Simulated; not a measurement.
C2H5AlBrF at 4 levels of theory: results, times and hardware

C2H5AlBrF (SMILES [CH3][Al-]1([F])[CH2][Br+]1) has 10 atoms, and is taken here as neutral and with spin multiplicity 1. A run at the CCSD(T)/def2-SVP level (117 basis functions) took 12 s, on 2 threads of an Intel Xeon 6975P-C (Granite Rapids).

Neighbour distances include: Al–Br 2.69 Å, C–Br 2.01 Å, Al–F 1.67 Å, Al–C 1.94 to 1.96 Å. Single points, run with an electronic-structure code. Each one ran with 2 threads of an Intel Xeon 6975P-C (Granite Rapids).

Method   Basis                       Energy (hartree)  Correlation energy (hartree)  HOMO–LUMO gap (eV)  Dipole (D)  Wall time  Notes
PBE0     def2-TZVPD (259 functions)  −2995.22389       –                             6.78                2.41        10 s       also forces
MP2      def2-TZVPP (253 functions)  −2993.55512       −0.95622                      –                   –           5.4 s      17 frozen orbitals
CCSD(T)  def2-SVP (117 functions)    −2992.80120       −0.82073                      –                   –           12 s       17 frozen orbitals

No ratio to PBE0/def2-TZVPD is drawn for MP2/def2-TZVPP or CCSD(T)/def2-SVP, since the runs differ in settings.

Another geometry was used too. Neighbour distances include: Al–Br 2.94 Å, C–Br 1.97 Å, Al–F 1.66 Å, Al–C 1.98 to 2.01 Å. Single point, run with an electronic-structure code. Settings: def2-SVP (117 functions); no search from other starts. r²SCAN-D4 took 1.5 s on 2 threads of an Intel Xeon 6975P-C (Granite Rapids). Result: energy −2995.08088 hartree, HOMO–LUMO gap 5.38 eV.

The CCSD(T)/def2-SVP run was launched with:
    dft run input.yaml --threads 2 --pin off --max-ram 5220MiB --events-out events.jsonl --progress --plain --runs-dir runs

Times are wall-clock times, each measured once on a host shared with other jobs, which makes it rough. The program was a development build of December 2026, and later builds may differ in speed. Unless noted, its times include a search for a lower state from other starts. Results belong to these settings; their convergence is not shown here.
